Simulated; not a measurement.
Timings for YAu: PBE and r²SCAN

The system is a crystal of composition YAu. A run at the r²SCAN level (8 atoms, 6×6×4 k mesh) finished in 40 s, on 1 thread of an Intel Xeon Platinum 8259CL (Cascade Lake). Every run below took under a minute.

Cell: 8 atoms, space group P6_3/mmc, edges of 4.982, 4.982 and 9.009 Å, angles of 90°, 90° and 120°, 24.21 Å³ per atom. Single points with forces and stress, run with an electronic-structure code. Settings: a 6×6×4 k mesh; no spin polarisation. Each one ran with 1 thread of an Intel Xeon Platinum 8259CL (Cascade Lake).

Method  Basis        Gap (eV)  Pressure (GPa)  Largest force (eV/Å)  Wall time
PBE     PAW, 420 eV  none      0.0             0.000                 16 s
r²SCAN  PAW, 500 eV  none      −1.5            0.026                 40 s

No cost ratio is given, since the runs differ in settings.

The r²SCAN run was launched with:
    dft run input.yaml --threads 1 --pin off --max-ram 2560MiB --backend cpu --events-out ev --progress --plain --runs-dir out

Times are wall-clock times, each measured once on a host shared with other jobs, which makes it rough. The times of the program are those of a development build of December 2026. The results hold for the settings shown, and need not be converged.
